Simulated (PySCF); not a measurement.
# The cost of calculations on HfNH7O3

HfNH7O3 has 12 atoms, and is taken here with a charge of +2 and with spin multiplicity 1. A run at the B3LYP level (123 basis functions) finished in 7.5 s in PySCF, on 2 threads of an Arm Neoverse V2, building on an earlier run.

Neighbour distances: Hf–O 2.18 to 2.19 Å, Hf–N 1.76 Å, O–H 0.97 to 0.98 Å, N–H 1.02 Å. Single points with forces, run with PySCF 2.14.0. Settings: Hf def2-SVP with ECP60, N def2-SVP, H def2-SVP, O def2-SVP (123 functions); density fitting; started from an earlier run. Each run used 2 threads of an Arm Neoverse V2.

| Method | Energy (hartree) | HOMO–LUMO gap (eV) | Wall time |
| --- | --- | --- | --- |
| TPSS | −331.97261 | 5.14 | 13 s |
| r²SCAN | −331.81815 | 5.44 | 13 s |
| B3LYP | −331.95672 | 6.32 | 7.5 s |
| CAM-B3LYP | −331.79175 | 8.89 | 9.3 s |

No ratio to TPSS is drawn for B3LYP or CAM-B3LYP, because of a start from an earlier run.

The B3LYP run was launched with `OMP_NUM_THREADS=2 python run.py`.

Each time is the wall time of a single run on a shared host, where other jobs can slow it. Results belong to these settings; their convergence is not shown here.
